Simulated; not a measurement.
Timings for MgAsH2: PBE, CCSD(T) and more

MgAsH2 has 4 atoms, and is taken here as neutral and with spin multiplicity 4, which need not be its ground state. A run at the CCSD(T)/def2-QZVPP level (212 basis functions) needed 11 min, on 1 thread of an Arm Neoverse V2.

Neighbour distances: Mg–As 2.97 Å, As–H 1.54 Å, Mg–H 1.79 Å. Single points, computed with an electronic-structure code.

Method   Basis                       Energy (hartree)  Correlation energy (hartree)  Wall time  Hardware                                            Notes
BLYP     def2-QZVPP (212 functions)  −2437.15886       –                             7.0 s      1 thread, Arm Neoverse V2                           unrestricted
PBE      def2-QZVPP (212 functions)  −2436.64169       –                             6.5 s      1 thread, Arm Neoverse V2                           unrestricted
B97M-V   def2-QZVPP (212 functions)  −2436.64340       –                             29 s       1 thread, Arm Neoverse V2                           unrestricted
r²SCAN   def2-QZVPP (212 functions)  −2437.06763       –                             15 s       1 thread, Arm Neoverse V2                           unrestricted
HF       def2-QZVPP (212 functions)  −2434.95450       –                             8.0 s      1 thread, Arm Neoverse V2                           unrestricted
B3LYP    def2-QZVPP (212 functions)  −2437.17076       –                             11 s       1 thread, Arm Neoverse V2                           unrestricted
PBE0     def2-QZVPP (212 functions)  −2436.72324       –                             11 s       1 thread, Arm Neoverse V2                           unrestricted
ωB97M-V  def2-QZVPP (212 functions)  −2436.94826       –                             31 s       1 thread, Arm Neoverse V2                           unrestricted
B2PLYP   def2-QZVPP (212 functions)  −2436.56968       –                             17 s       1 thread, Arm Neoverse V2                           19 frozen orbitals; unrestricted
CCSD(T)  def2-TZVPP (108 functions)  −2435.07256       −0.18064                      3.8 s      1 × NVIDIA H100 + 2 threads, AMD EPYC 7R13 (Zen 3)  19 frozen orbitals; restricted open-shell
CCSD(T)  def2-QZVPP (212 functions)  −2435.13679       −0.19088                      11 min     1 thread, Arm Neoverse V2                           19 frozen orbitals; restricted open-shell

No ratio to PBE/def2-QZVPP is drawn for the higher levels, because of different hardware or settings or searches for a lower state.

The CCSD(T)/def2-QZVPP run was launched with:
    dft run in.yaml --threads 1 --pin off --events-out ev --progress --plain --max-ram 2393MiB

Times are wall-clock times, each measured once on a host shared with other jobs, which makes it rough. Other jobs may have used the GPU too. The times of the program are those of a development build of December 2026. Unless noted, its times include a search for a lower state from other starts. The results hold for the settings shown, and need not be converged.
